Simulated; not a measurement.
# C2H5FO2Si at 2 levels of theory: results, times and hardware

C2H5FO2Si (SMILES CC(=O)O[SiH2]F) has 11 atoms, and is taken here as neutral and with spin multiplicity 3, which need not be its ground state. A run at the r²SCAN-D4/def2-SVP level (113 basis functions) took 4.5 s, on 2 threads of an Intel Xeon at 2.7 GHz. Every run below took under a minute.

Neighbour distances include: Si–F 1.60 Å, Si–O 1.65 Å, C–O 1.20 to 1.33 Å, C–C 1.50 Å. Single point, computed with an electronic-structure code. Settings: def2-SVP (113 functions); unrestricted; no search from other starts. r²SCAN-D4 took 4.5 s on 2 threads of an Intel Xeon at 2.7 GHz. Result: energy −618.39162 hartree.

Another geometry was used too. Neighbour distances include: Si–F 1.78 Å, Si–O 1.89 Å, C–O 1.35 to 1.50 Å, C–C 1.67 Å. The geometry need not be a minimum. Single point with forces, computed with an electronic-structure code. Settings: x2c-TZVPPall (267 functions); unrestricted; density fitting. SVWN5 took 19 s on 4 threads of an Arm Neoverse N1. Result: energy −616.23808 hartree, dipole 1.69 D.

The r²SCAN-D4/def2-SVP run was launched with `dft run input.yaml --threads 2 --pin off --max-ram 4350MiB --events-out events.jsonl --progress --plain --runs-dir runs`.

Each time is the wall time of a single run on a host shared with other jobs, which makes it rough. The program was a development build of December 2026, and later builds may differ in speed. Unless noted, its times include a search for a lower state from other starts. The results hold for the settings shown, and need not be converged.
